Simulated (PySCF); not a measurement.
# C5H3N3O: results and run times by method

C5H3N3O (SMILES COC(C#N)(C#N)C#N) has 12 atoms, and is taken here as neutral and with spin multiplicity 1. An NMR calculation at the ωB97X-D/6-31G* level (132 basis functions) took 16 s in PySCF, on 1 thread of an Arm Neoverse V2. Every run below took under a minute.

Neighbour distances: C–O 1.40 to 1.42 Å, C–N 1.14 to 1.15 Å, C–C 1.48 Å, C–H 1.09 to 1.10 Å. Single points, run with PySCF 2.14.0 (with in-house routines). Settings: density fitting. Each run used 1 thread of an Arm Neoverse V2.
- BLYP (cc-pVDZ, 141 functions): 15 s; energy −431.61234 hartree, HOMO–LUMO gap 5.02 eV, dipole 3.45 D
- r²SCAN (def2-SVPD, 207 functions): 39 s; energy −431.14184 hartree, HOMO–LUMO gap 5.46 eV, dipole 3.76 D

No cost ratio is given, since the runs differ in settings.

The geometry is the same as above. NMR calculation, computed with PySCF 2.14.0 (with in-house routines). Settings: 6-31G* (132 functions); density fitting. ωB97X-D took 16 s on 1 thread of an Arm Neoverse V2. Result: mean C shielding 114.2 ppm, mean H shielding 28.64 ppm, HOMO–LUMO gap 11.48 eV.

Times are wall-clock times, each measured once on a shared host, where other jobs can slow it. The results hold for the settings shown, and need not be converged.
